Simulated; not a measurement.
# Timings for Li3H3S3: PBE, PBE0 and more

Li3H3S3 has 9 atoms, and is taken here with a charge of +1 and with spin multiplicity 2. A run at the PBE0-D4/def2-TZVP level (171 basis functions) took 2.0 s, on 4 threads of an AMD EPYC 9R45 (Zen 5), building on an earlier run.

Neighbour distances: Li–S 2.32 Å, S–H 1.35 Å. Single points, run with an electronic-structure code. Settings: def2-TZVP (171 functions); unrestricted; no search from other starts; started from an earlier run. Each one ran with 4 threads of an AMD EPYC 9R45 (Zen 5).

| Method | Energy (hartree) | Wall time |
| --- | --- | --- |
| PBE-D4 | −1218.34462 | 1.2 s |
| r²SCAN-D4 | −1218.82668 | 2.5 s |
| PBE0-D4 | −1218.44139 | 2.0 s |

No ratio to PBE-D4 is drawn for r²SCAN-D4 or PBE0-D4, because of a start from an earlier run.

The PBE0-D4 run was launched with `dft run in.yaml --threads 4 --pin off --events-out ev --progress --plain --max-ram 3916MiB`.

Times are wall-clock times, each measured once on a shared host, where other jobs can slow it. The times of the program are those of a development build of December 2026. The results hold for the settings shown, and need not be converged.
